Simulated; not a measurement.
# GaGeH3 at 11 levels of theory: results, times and hardware

GaGeH3 has 5 atoms, and is taken here with a charge of +1 and with spin multiplicity 2. A run at the CCSDT(Q)/cc-pVDZ level (69 basis functions) needed 28 s, on 1 thread of an AMD EPYC 7R13 (Zen 3).

Neighbour distances: Ga–Ge 2.62 Å, Ge–H 1.55 Å. Single points, computed with an electronic-structure code. Settings: cc-pVDZ (69 functions); unrestricted. Hardware for each run: 1 thread of an AMD EPYC 7R13 (Zen 3).

| Method | Energy (hartree) | Correlation energy (hartree) | Wall time | Notes |
| --- | --- | --- | --- | --- |
| PBE | −4002.67598 | – | 2.1 s |  |
| revPBE | −4002.99519 | – | 2.1 s |  |
| r²SCAN | −4003.25709 | – | 5.5 s |  |
| HF | −4000.02710 | – | 3.0 s |  |
| B3LYP | −4003.39142 | – | 4.8 s |  |
| PBE0 | −4002.77144 | – | 4.0 s |  |
| ωB97M-V | −4003.05783 | – | 14 s |  |
| B2PLYP | −4002.45007 | – | 3.9 s | 28 frozen orbitals |
| RPA@PBE | −4000.26543 | −0.27850 | 4.4 s | 28 frozen orbitals |
| CCSD(T) | −4000.18791 | −0.16081 | 7.0 s | 28 frozen orbitals |
| CCSDT(Q) | −4000.18898 | −0.16188 | 28 s | 28 frozen orbitals |

No ratio to PBE is drawn for the higher levels, because of searches for a lower state. CCSDT(Q) lies 1.07 millihartree below CCSD(T).

The CCSDT(Q) run was launched with `dft run in.yaml --threads 1 --pin off --events-out ev --progress --plain --max-ram 4096MiB --backend cpu`.

Times are wall-clock times, each measured once on a shared host, where other jobs can slow it. The times of the program are those of a development build of December 2026. Unless noted, its times include a search for a lower state from other starts. Results belong to these settings; their convergence is not shown here.
